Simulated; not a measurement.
How long does HSE06 take for CaBeTe2?

The system is a crystal of composition CaBeTe2. A run at the HSE06 level (4 atoms, 6×6×2 k mesh) took 2.1 min, on 4 threads of an Arm Neoverse N1. Every run below took under five minutes.

Cell: 4 atoms, space group P3m1, edges of 4.142, 4.142 and 7.840 Å, angles of 90°, 90° and 120°, 29.12 Å³ per atom. Single points with forces, stress and bands on a path, run with an electronic-structure code. Settings: no spin polarisation. Each one ran with 4 threads of an Arm Neoverse N1.

Method  Basis        k mesh   Gap (eV)  Pressure (GPa)  Largest force (eV/Å)  Wall time
PBE     PAW, 420 eV  12×12×4  1.44      3.6             0.066                 12 s
r²SCAN  PAW, 500 eV  12×12×4  1.74      3.6             0.004                 28 s
HSE06   PAW, 420 eV  6×6×2    2.12      3.2             0.078                 2.1 min

No ratio to PBE is drawn for r²SCAN or HSE06, since the runs differ in settings.

The HSE06 run was launched with:
    dft run input.yaml --threads 4 --pin off --max-ram 3686MiB --backend cpu --events-out ev --progress --plain --runs-dir out

Each time is the wall time of a single run on a shared host, where other jobs can slow it. The times of the program are those of a development build of December 2026. Gaps are read on the k mesh, which can miss the band edges. Results belong to these settings; their convergence is not shown here.
